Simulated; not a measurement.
# Timings for C8H7B: r²SCAN and PBE0

C8H7B (SMILES C#CB1C=CC(C=C)=C1) has 16 atoms, and is taken here as neutral and with spin multiplicity 3, which need not be its ground state. A run at the PBE0/def2-SVPD level (236 basis functions) took 44 s, on 2 threads of an Intel Xeon at 2.5 GHz (Skylake/Cascade Lake). Every run below took under a minute.

Neighbour distances: C–C 1.23 to 1.52 Å, B–C 1.51 to 1.59 Å, C–H 1.08 to 1.10 Å. Single point, run with an electronic-structure code. Settings: def2-SVPD (236 functions); unrestricted. PBE0 took 44 s on 2 threads of an Intel Xeon at 2.5 GHz (Skylake/Cascade Lake). Result: energy −333.10111 hartree.

Another geometry was used too. Neighbour distances: C–C 1.21 to 1.49 Å, B–C 1.50 to 1.58 Å, C–H 1.05 to 1.08 Å. Single point, computed with an electronic-structure code. Settings: def2-SVP (161 functions); unrestricted; no search from other starts. r²SCAN-D4 took 16 s on 2 threads of an Intel Xeon at 2.5 GHz (Skylake/Cascade Lake). Result: energy −333.29668 hartree.

The PBE0/def2-SVPD run was launched with `dft run input.yaml --threads 2 --pin off --max-ram 5220MiB --events-out events.jsonl --progress --plain --runs-dir runs`.

Times are wall-clock times, each measured once on a shared host, where other jobs can slow it. The times of the program are those of a development build of December 2026. Unless noted, its times include a search for a lower state from other starts. Results belong to these settings; their convergence is not shown here.
